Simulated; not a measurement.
Timings for GaAlBH3: r²SCAN, CCSD(T) and more

GaAlBH3 has 6 atoms, and is taken here as neutral and with spin multiplicity 1. A run at the CCSD(T)/def2-TZVPP level (163 basis functions) needed 49 s, on 2 threads of an Intel Xeon at 2.5 GHz (Skylake/Cascade Lake).

Neighbour distances: Ga–Al 2.85 Å, Al–B 2.00 Å, B–H 1.20 to 1.26 Å. Single points, run with an electronic-structure code. Hardware for each run: 2 threads of an Intel Xeon at 2.5 GHz (Skylake/Cascade Lake).

Method   Basis                       Energy (hartree)  Correlation energy (hartree)  HOMO–LUMO gap (eV)  Dipole (D)  Wall time  Notes
PBE0     def2-TZVPD (161 functions)  −2193.47896       –                             2.47                3.86        7.5 s      also forces
CCSD(T)  def2-TZVPP (163 functions)  −2191.97857       −0.44915                      –                   –           49 s       15 frozen orbitals

No cost ratio is given, since the runs differ in settings.

Another geometry was used too. Neighbour distances: Ga–Al 2.69 Å, Al–B 2.03 Å, B–H 1.18 to 1.31 Å. Single point, computed with an electronic-structure code. Settings: def2-SVP (79 functions); no search from other starts. r²SCAN-D4 took 2.2 s on 2 threads of an Intel Xeon at 2.5 GHz (Skylake/Cascade Lake). Result: energy −2193.44853 hartree.

The CCSD(T)/def2-TZVPP run was launched with:
    dft run input.yaml --threads 2 --pin off --max-ram 4350MiB --events-out events.jsonl --progress --plain --runs-dir runs

Times are wall-clock times, each measured once on a host shared with other jobs, which makes it rough. The program was a development build of December 2026, and later builds may differ in speed. Unless noted, its times include a search for a lower state from other starts. Results belong to these settings; their convergence is not shown here.
